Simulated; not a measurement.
# NaLaAu2 at 2 levels of theory: results, times and hardware

The system is a crystal of composition NaLaAu2. A relaxation of cell and atoms at the r²SCAN level (4 atoms, 12×12×12 k mesh) took 2.0 min, on 1 thread of an Arm Neoverse V1. Every run below took under five minutes.

Starting cell: 4 atoms, space group Fm-3m, edges of 5.135 Å, angles of 60°, 23.93 Å³ per atom. Relaxations of cell and atoms, computed with an electronic-structure code. Settings: a 12×12×12 k mesh; no spin polarisation.

| Method | Basis | Relaxed volume (Å³/atom) | Gap (eV) | Wall time | Hardware |
| --- | --- | --- | --- | --- | --- |
| PBE | PAW, 420 eV | 24.57 | none | 47 s | 1 thread, Arm Neoverse V2 |
| r²SCAN | PAW, 500 eV | 24.02 | none | 2.0 min | 1 thread, Arm Neoverse V1 |

No cost ratio is given, since the runs differ in hardware and settings.

The r²SCAN run was launched with `dft run input.yaml --threads 1 --pin off --max-ram 2560MiB --backend cpu --events-out ev --progress --plain --runs-dir out`.

Times are wall-clock times, each measured once on a shared host, where other jobs can slow it. The program was a development build of December 2026, and later builds may differ in speed. Results belong to these settings; their convergence is not shown here.
